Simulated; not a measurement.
C2H9AlSSi at 8 levels of theory: results, times and hardware

C2H9AlSSi has 14 atoms, and is taken here as neutral and with spin multiplicity 1. A run at the CCSD(T)/def2-TZVPP level (314 basis functions) needed 19 min, on 4 threads of an Arm Neoverse V1.

Neighbour distances include: Si–S 2.29 Å, Al–S 2.51 Å, Al–Si 2.40 Å, Si–C 1.88 Å. Single points, computed with an electronic-structure code. Each run used 4 threads of an Arm Neoverse V1.

Method     Basis                       Energy (hartree)  Correlation energy (hartree)  HOMO–LUMO gap (eV)  Dipole (D)  Wall time  Notes
PBE-D4     def2-TZVPP (314 functions)  −1011.25549       –                             4.28                2.08        4.7 s      also forces
r²SCAN-D4  def2-TZVPP (314 functions)  −1011.69422       –                             4.74                2.13        9.5 s      also forces
PBE0-D4    def2-TZVPP (314 functions)  −1011.35801       –                             6.10                –           6.5 s
ωB97M-V    def2-TZVPP (314 functions)  −1011.70212       –                             9.73                1.98        23 s       also forces
ωB97X-V    def2-TZVPP (314 functions)  −1011.65596       –                             10.22               –           15 s
B2PLYP     def2-TZVPP (314 functions)  −1011.37191       –                             –                   –           12 s       17 frozen orbitals
MP2        def2-QZVPP (594 functions)  −1010.26279       −0.79789                      –                   –           49 s       17 frozen orbitals
CCSD(T)    def2-TZVPP (314 functions)  −1010.28512       −0.85085                      –                   –           19 min     17 frozen orbitals

On like hardware and at like settings, r²SCAN-D4/def2-TZVPP took about 2.0 times as long as PBE-D4/def2-TZVPP, and ωB97M-V/def2-TZVPP about 4.8 times. No ratio to PBE-D4/def2-TZVPP is drawn for the other higher levels, since the runs differ in settings.

The CCSD(T)/def2-TZVPP run was launched with:
    dft run in.yaml --threads 4 --pin off --events-out ev --progress --plain --max-ram 10444MiB

Each time is the wall time of a single run on a host shared with other jobs, which makes it rough. The program was a development build of December 2026, and later builds may differ in speed. Unless noted, its times include a search for a lower state from other starts. Results belong to these settings; their convergence is not shown here.
